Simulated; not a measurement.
# Sn4Si: results and run times by method

Sn4Si has 5 atoms, and is taken here as neutral and with spin multiplicity 3, which need not be its ground state. A run at the CCSD(T)/def2-SVP level (122 basis functions) needed 47 s, on 4 threads of an Arm Neoverse V2, building on an earlier run.

Neighbour distances: Sn–Sn 2.84 to 3.40 Å, Sn–Si 2.61 to 2.67 Å. Single points, run with an electronic-structure code. Settings: unrestricted; no search from other starts; core potential; started from an earlier run. Hardware for each run: 4 threads of an Arm Neoverse V2.

| Method | Basis | Energy (hartree) | Correlation energy (hartree) | Wall time | Notes |
| --- | --- | --- | --- | --- | --- |
| BLYP-D4 | def2-TZVP (237 functions) | −1146.65095 | – | 9.5 s |  |
| PBE-D4 | def2-TZVP (237 functions) | −1146.70275 | – | 8.0 s |  |
| r²SCAN-D4 | def2-TZVP (237 functions) | −1147.12348 | – | 25 s |  |
| HF | def2-TZVP (237 functions) | −1142.41215 | – | 37 s |  |
| PBE0-D4 | def2-TZVP (237 functions) | −1146.74106 | – | 26 s |  |
| MP2 | def2-TZVP (237 functions) | −1143.79238 | −1.38021 | 23 s | 21 frozen orbitals |
| CCSD(T) | def2-SVP (122 functions) | −1142.83027 | −0.54177 | 47 s | 21 frozen orbitals |

No ratio to PBE-D4/def2-TZVP is drawn for the higher levels, because of different settings or a start from an earlier run. ⟨S²⟩ of the unrestricted determinant reaches 2.19, against 2.00 for a pure spin state.

The CCSD(T)/def2-SVP run was launched with `dft run in.yaml --threads 4 --pin off --events-out ev --progress --plain --max-ram 4787MiB`.

Each time is the wall time of a single run on a host shared with other jobs, which makes it rough. The times of the program are those of a development build of December 2026. Results belong to these settings; their convergence is not shown here.
